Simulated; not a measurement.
V3Sb: results and run times by method

The system is a crystal of composition V3Sb. A relaxation of cell and atoms at the r²SCAN level (4 atoms, 12×12×12 k mesh) finished in 3.8 min, on 1 thread of a virtual AMD Turin (Zen 5). Every run below took under five minutes.

Starting cell: 4 atoms, space group Fm-3m, edges of 4.465 Å, angles of 60°, 15.73 Å³ per atom. Relaxations of cell and atoms, run with an electronic-structure code. Further output: populations. Settings: spin-polarised.

Method  Basis        k mesh    Relaxed volume (Å³/atom)  Gap (eV)  Net moment (μB)  Wall time  Hardware
PBE     PAW, 420 eV  6×6×6     15.30                     none      2.06             24 s       1 thread, Arm Neoverse V1
r²SCAN  PAW, 500 eV  12×12×12  15.50                     none      2.75             3.8 min    1 thread, virtual AMD Turin (Zen 5)

No cost ratio is given, since the runs differ in hardware and settings.

The r²SCAN run was launched with:
    dft run input.yaml --threads 1 --pin off --max-ram 3072MiB --backend cpu --events-out ev --progress --plain --runs-dir out

Times are wall-clock times, each measured once on a host shared with other jobs, which makes it rough. The times of the program are those of a development build of December 2026. With spin, its times can include a search for a lower state. Some runs may not have reached the lowest state. Results belong to these settings; their convergence is not shown here.
